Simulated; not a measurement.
# C6H18NS3SiTa at 5 levels of theory: results, times and hardware

C6H18NS3SiTa has 30 atoms, and is taken here as neutral and with spin multiplicity 1. A run at the RPA@PBE/def2-SVP level (292 basis functions) finished in 18 s, on 4 threads of an Intel Xeon 6975P-C (Granite Rapids), building on an earlier run.

Neighbour distances include: Ta–S 2.38 to 2.39 Å, Ta–N 1.78 Å, C–S 1.83 to 1.84 Å, Si–N 1.76 Å. Single points, computed with an electronic-structure code. Settings: no search from other starts; core potential; started from an earlier run. Each run used 4 threads of an Intel Xeon 6975P-C (Granite Rapids).

| Method | Basis | Energy (hartree) | Correlation energy (hartree) | HOMO–LUMO gap (eV) | Wall time | Notes |
| --- | --- | --- | --- | --- | --- | --- |
| PBE-D4 | def2-SVP (292 functions) | −1833.85654 | – | 3.14 | 5.5 s |  |
| r²SCAN-D4 | def2-TZVP (513 functions) | −1835.48137 | – | 3.41 | 16 s |  |
| PBE0-D4 | def2-SVP (292 functions) | −1833.98287 | – | 4.96 | 12 s |  |
| MP2 | def2-SVP (292 functions) | −1831.41536 | −1.85118 | – | 11 s | 27 frozen orbitals |
| RPA@PBE | def2-SVP (292 functions) | −1832.42397 | −2.98061 | – | 18 s | 27 frozen orbitals |

No ratio to PBE-D4/def2-SVP is drawn for the higher levels, because of different settings or a start from an earlier run.

The RPA@PBE/def2-SVP run was launched with `dft run in.yaml --threads 4 --pin off --events-out ev --progress --plain --max-ram 6963MiB`.

Times are wall-clock times, each measured once on a host shared with other jobs, which makes it rough. The times of the program are those of a development build of December 2026. The results hold for the settings shown, and need not be converged.
